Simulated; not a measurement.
# C3O2 at 2 levels of theory: results, times and hardware

C3O2 (SMILES [C]=C1OC1=O) has 5 atoms, and is taken here as neutral and with spin multiplicity 1. A run at the r²SCAN-D4/def2-SVP level (70 basis functions) needed 5.4 s, on 1 thread of an AMD EPYC (Zen 3). Every run below took under ten seconds.

Neighbour distances: C–O 1.16 to 1.50 Å, C–C 1.24 to 1.55 Å. Single points, run with an electronic-structure code. Each run used 1 thread of an AMD EPYC (Zen 3).

| Method | Basis | Energy (hartree) | Wall time | Notes |
| --- | --- | --- | --- | --- |
| r²SCAN-D4 | def2-SVP (70 functions) | −264.17866 | 5.4 s | no search from other starts |
| HF | STO-3G (25 functions) | −259.59311 | 0.76 s |  |

No cost ratio is given, since the runs differ in settings. A busy host probably lengthened the run of r²SCAN-D4/def2-SVP.

The r²SCAN-D4/def2-SVP run was launched with `dft run input.yaml --threads 1 --pin off --max-ram 2610MiB --events-out events.jsonl --progress --plain --runs-dir runs`.

Each time is the wall time of a single run on a host shared with other jobs, which makes it rough. The program was a development build of December 2026, and later builds may differ in speed. Unless noted, its times include a search for a lower state from other starts. Results belong to these settings; their convergence is not shown here.
